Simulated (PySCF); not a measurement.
# The cost of calculations on C6H12Si

C6H12Si (SMILES CC#C[Si](C)(C)C) has 19 atoms, and is taken here as neutral and with spin multiplicity 1. A TDDFT calculation at the PBE0/def2-SVPD level (240 basis functions) needed 35 s in PySCF, on 1 thread of an Intel Xeon 6975P-C (Granite Rapids). Every run below took under a minute.

Neighbour distances: Si–C 1.85 to 1.91 Å, C–C 1.21 to 1.45 Å, C–H 1.09 Å. TDDFT calculations with polarisability, computed with PySCF 2.14.0 (with in-house routines). Settings: density fitting. Each run used 1 thread of an Intel Xeon 6975P-C (Granite Rapids).
- LDA (cc-pVDZ, 162 functions; 1 singlet): 16 s; lowest singlet excitation 6.00 eV, HOMO–LUMO gap 6.00 eV
- PBE0 (def2-SVPD, 240 functions; 6 singlets and 2 triplets): 35 s; lowest singlet excitation 6.15 eV, HOMO–LUMO gap 7.96 eV

No cost ratio is given, since the runs differ in settings.

Times are wall-clock times, each measured once on a host shared with other jobs, which makes it rough. The results hold for the settings shown, and need not be converged.
